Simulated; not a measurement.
# C2H6BFOSi at 8 levels of theory: results, times and hardware

C2H6BFOSi (SMILES OC1([SiH2]F)BC1) has 12 atoms, and is taken here as neutral and with spin multiplicity 1. A run at the CCSD(T)/def2-TZVPP level (281 basis functions) needed 5.7 min, on 4 threads of an Arm Neoverse V1. Every run below took under ten minutes.

Neighbour distances include: Si–F 1.60 Å, Si–C 1.85 Å, C–O 1.42 Å, C–C 1.55 Å. Single points, computed with an electronic-structure code. Each run used 4 threads of an Arm Neoverse V1.

| Method | Basis | Energy (hartree) | Correlation energy (hartree) | HOMO–LUMO gap (eV) | Dipole (D) | Wall time | Notes |
| --- | --- | --- | --- | --- | --- | --- | --- |
| PBE-D4 | def2-TZVPP (281 functions) | −568.88039 | – | 2.86 | 1.34 | 3.5 s | also forces |
| r²SCAN-D4 | def2-TZVPP (281 functions) | −569.18076 | – | 3.45 | 1.41 | 6.5 s | also forces |
| B3LYP-D4 | def2-TZVPP (281 functions) | −569.39199 | – | 4.80 | 1.48 | 6.5 s | also forces |
| PBE0-D4 | def2-TZVPP (281 functions) | −568.92491 | – | 5.21 | – | 4.0 s |  |
| ωB97X-V | def2-TZVPP (281 functions) | −569.21768 | – | 9.81 | – | 11 s |  |
| B2PLYP | def2-TZVPP (281 functions) | −569.02633 | – | – | – | 8.5 s | 10 frozen orbitals |
| MP2 | def2-QZVPP (535 functions) | −568.40214 | −1.11386 | – | – | 34 s | 10 frozen orbitals |
| CCSD(T) | def2-TZVPP (281 functions) | −568.37885 | −1.11281 | – | – | 5.7 min | 10 frozen orbitals |

With matching settings and hardware, r²SCAN-D4/def2-TZVPP took about 1.9 times as long as PBE-D4/def2-TZVPP, and B3LYP-D4/def2-TZVPP about 1.9 times. No ratio to PBE-D4/def2-TZVPP is drawn for the other higher levels, since the runs differ in settings.

The CCSD(T)/def2-TZVPP run was launched with `dft run in.yaml --threads 4 --pin off --events-out ev --progress --plain --max-ram 10444MiB`.

Each time is the wall time of a single run on a host shared with other jobs, which makes it rough. The program was a development build of December 2026, and later builds may differ in speed. Unless noted, its times include a search for a lower state from other starts. The results hold for the settings shown, and need not be converged.
